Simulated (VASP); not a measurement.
The cost of calculations on Ge3Br4

The system is a crystal of composition Ge3Br4. A run at the r²SCAN level (14 atoms, 4×4×4 k mesh) finished in 18 min in VASP, with 4 MPI ranks on an Intel Xeon Platinum 8559C (Emerald Rapids).

Cell: 14 atoms, space group I4/mcm, edges of 9.901 Å, angles of 97.9°, 97.9° and 136.4°, 44.41 Å³ per atom. Single points with forces and stress, run with VASP 6.6.1. Settings: a 4×4×4 k mesh; no spin polarisation.

Method  Basis                   Gap (eV)  Pressure (GPa)  Largest force (eV/Å)  Wall time  Hardware
PBE     PAW (Br, Ge_d), 500 eV  0.62      0.0             0.008                 16 min     1 MPI rank, Intel Xeon
r²SCAN  PAW (Br, Ge_d), 550 eV  0.93      −1.1            0.309                 18 min     4 MPI ranks, Intel Xeon Platinum 8559C (Emerald Rapids)

No cost ratio is given, since the runs differ in hardware and settings. The time of r²SCAN includes a first step with PBE, which took 4.4 min. A busy host probably lengthened the run of r²SCAN.

Each step of the r²SCAN run was launched with:
    mpirun -np 4 vasp_std > vasp.out

Each time is the wall time of a single run on a host shared with other jobs, which makes it rough. Gaps are read on the k mesh, which can miss the band edges. The results hold for the settings shown, and need not be converged.
